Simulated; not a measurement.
# Timings for C3H11NSi: r²SCAN and PBE0

C3H11NSi (SMILES CCC[SiH2]N) has 16 atoms, and is taken here as neutral and with spin multiplicity 3, which need not be its ground state. A run at the PBE0/def2-SVPD level (192 basis functions) needed 9.6 s, on 2 threads of an Arm Neoverse V2. Every run below took under ten seconds.

Neighbour distances include: Si–N 1.76 Å, Si–C 1.90 Å, C–C 1.54 to 1.55 Å, Si–H 1.50 to 1.51 Å. Single point, run with an electronic-structure code. Settings: def2-SVPD (192 functions); unrestricted. PBE0 took 9.6 s on 2 threads of an Arm Neoverse V2. Result: energy −464.45720 hartree.

Another geometry was used too. Neighbour distances include: Si–N 1.72 Å, Si–C 1.90 Å, C–C 1.52 to 1.53 Å, Si–H 1.46 to 1.48 Å. Single point, run with an electronic-structure code. Settings: def2-SVP (129 functions); unrestricted; no search from other starts. r²SCAN-D4 took 4.8 s on 2 threads of an Arm Neoverse V2. Result: energy −464.62646 hartree.

The PBE0/def2-SVPD run was launched with `dft run input.yaml --threads 2 --pin off --max-ram 4350MiB --events-out events.jsonl --progress --plain --runs-dir runs`.

Each time is the wall time of a single run on a host shared with other jobs, which makes it rough. The times of the program are those of a development build of December 2026. Unless noted, its times include a search for a lower state from other starts. The results hold for the settings shown, and need not be converged.
